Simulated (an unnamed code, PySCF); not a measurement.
# C6H6Si at 5 levels of theory: results, times and hardware

C6H6Si (SMILES C#CC1=CC=C[SiH2]1) has 13 atoms, and is taken here as neutral and with spin multiplicity 1. A run at the CCSD(T)/def2-SVP level (132 basis functions) took 14 s in the unnamed code, on 4 threads of an Arm Neoverse V2.

Neighbour distances: Si–C 1.88 to 1.90 Å, C–C 1.20 to 1.45 Å, Si–H 1.46 Å, C–H 1.05 to 1.08 Å. NMR calculations, run with PySCF 2.14.0 (with in-house routines). Settings: pcSseg-1 (156 functions); density fitting. Each one ran with 1 thread of an Intel Xeon Platinum 8488C (Sapphire Rapids).

| Method | Mean C shielding (ppm) | Mean H shielding (ppm) | HOMO–LUMO gap (eV) | Notes |
| --- | --- | --- | --- | --- |
| BLYP | 50.9 | 26.30 | 2.63 |  |
| mPW1PW91 | 57.1 | 25.94 | 4.46 | continuum solvent, acetonitrile |

Another geometry was used too. Neighbour distances: Si–C 1.87 to 1.90 Å, C–C 1.22 to 1.47 Å, Si–H 1.49 Å, C–H 1.07 to 1.10 Å. Single points, computed with the unnamed code. Each run used 4 threads of an Arm Neoverse V2.

| Method | Basis | Energy (hartree) | Correlation energy (hartree) | Wall time | Notes |
| --- | --- | --- | --- | --- | --- |
| MP2 | def2-TZVPP (312 functions) | −520.67128 | −1.04501 | 6.6 s | 11 frozen orbitals |
| CCSD(T) | def2-SVP (132 functions) | −520.22542 | −0.95557 | 14 s | 11 frozen orbitals |

No ratio is drawn from the two times, since the runs differ in settings.

Neighbour distances: Si–C 1.88 to 1.90 Å, C–C 1.20 to 1.45 Å, Si–H 1.46 Å, C–H 1.05 to 1.08 Å. Single point, computed with the unnamed code. Settings: def2-SVP (132 functions); no search from other starts. r²SCAN-D4 took 1.3 s on 2 threads of an Intel Xeon 6975P-C (Granite Rapids). Result: energy −521.20354 hartree, HOMO–LUMO gap 2.88 eV.

The CCSD(T)/def2-SVP run was launched with `dft run input.yaml --threads 4 --pin off --max-ram 7830MiB --events-out events.jsonl --progress --plain --runs-dir runs`.

Times are wall-clock times, each measured once on a shared host, where other jobs can slow it. The unnamed code was a development build of December 2026, and later builds may differ in speed. Unless noted, its times include a search for a lower state from other starts. The results hold for the settings shown, and need not be converged.
